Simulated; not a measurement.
# How long does CCSD(T) take for C2H6BFO?

C2H6BFO (SMILES BC(F)OC) has 11 atoms, and is taken here as neutral and with spin multiplicity 1. A run at the CCSD(T)/def2-TZVPP level (239 basis functions) finished in 65 s, on 4 threads of an Intel Xeon Platinum 8581C (Emerald Rapids). Every run below took under five minutes.

Neighbour distances include: C–F 1.39 Å, C–O 1.38 to 1.42 Å, B–C 1.58 Å, C–H 1.09 to 1.10 Å. Single points, run with an electronic-structure code. Hardware for each run: 4 threads of an Intel Xeon Platinum 8581C (Emerald Rapids).

| Method | Basis | Energy (hartree) | Correlation energy (hartree) | HOMO–LUMO gap (eV) | Dipole (D) | Wall time | Notes |
| --- | --- | --- | --- | --- | --- | --- | --- |
| LDA | def2-TZVPP (239 functions) | −277.58764 | – | 3.80 | – | 0.80 s |  |
| revPBE-D4 | def2-TZVPP (239 functions) | −279.73142 | – | 4.07 | – | 1.1 s |  |
| B97M-V | def2-TZVPP (239 functions) | −279.75255 | – | 4.76 | – | 3.8 s |  |
| r²SCAN-D4 | def2-TZVPP (239 functions) | −279.65664 | – | 4.73 | 1.81 | 2.3 s | also forces |
| CAM-B3LYP-D4 | def2-TZVPP (239 functions) | −279.70306 | – | 9.26 | – | 1.9 s |  |
| HSE06-D4 | def2-TZVPP (239 functions) | −279.48190 | – | 5.87 | – | 1.7 s |  |
| PBE0-D4 | def2-TZVPP (239 functions) | −279.49649 | – | 6.67 | – | 1.5 s |  |
| B2PLYP | def2-TZVPP (239 functions) | −279.60044 | – | – | – | 3.0 s | 5 frozen orbitals |
| MP2 | def2-QZVPP (465 functions) | −279.29514 | −0.99540 | – | – | 13 s | 5 frozen orbitals |
| RPA@PBE | def2-TZVPP (239 functions) | −279.72762 | −1.49843 | – | – | 3.2 s | 5 frozen orbitals |
| CCSD(T) | def2-TZVPP (239 functions) | −279.28185 | −0.99481 | – | – | 65 s | 5 frozen orbitals |

With matching settings and hardware, B2PLYP/def2-TZVPP took about 2.6 times as long as revPBE-D4/def2-TZVPP, RPA@PBE/def2-TZVPP about 2.8 times and CCSD(T)/def2-TZVPP about 57 times. No ratio to revPBE-D4/def2-TZVPP is drawn for r²SCAN-D4/def2-TZVPP or MP2/def2-QZVPP, since the runs differ in settings.

The CCSD(T)/def2-TZVPP run was launched with `dft run in.yaml --threads 4 --pin off --events-out ev --progress --plain --max-ram 10444MiB`.

Each time is the wall time of a single run on a host shared with other jobs, which makes it rough. The times of the program are those of a development build of December 2026. Unless noted, its times include a search for a lower state from other starts. The results hold for the settings shown, and need not be converged.
